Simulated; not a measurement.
# How long does CCSD(T) take for SiNH2S?

SiNH2S has 5 atoms, and is taken here as neutral and with spin multiplicity 2. A run at the CCSD(T)/def2-TZVPP level (143 basis functions) took 68 s, on 2 threads of an Intel Xeon Platinum 8259CL (Cascade Lake). Every run below took under five minutes.

Neighbour distances: N–S 1.65 Å, Si–N 1.75 Å, Si–H 1.54 Å, N–H 1.01 Å. Single points, run with an electronic-structure code. Settings: def2-TZVPP (143 functions); unrestricted. Each run used 2 threads of an Intel Xeon Platinum 8259CL (Cascade Lake).
- PBE-D4: 8.0 s; energy −743.24158 hartree
- r²SCAN-D4: 14 s; energy −743.53085 hartree
- B3LYP-D4: 8.0 s; energy −743.66740 hartree
- PBE0-D4: 9.0 s; energy −743.29656 hartree
- ωB97M-V: 30 s; energy −743.56169 hartree
- CCSD(T) (11 frozen orbitals): 68 s; energy −742.59197 hartree, correlation energy −0.51890 hartree

No ratio to PBE-D4 is drawn for the higher levels, because of different settings or searches for a lower state.

The CCSD(T) run was launched with `dft run in.yaml --threads 2 --pin off --events-out ev --progress --plain --max-ram 4352MiB`.

Times are wall-clock times, each measured once on a host shared with other jobs, which makes it rough. The program was a development build of December 2026, and later builds may differ in speed. Unless noted, its times include a search for a lower state from other starts. The results hold for the settings shown, and need not be converged.
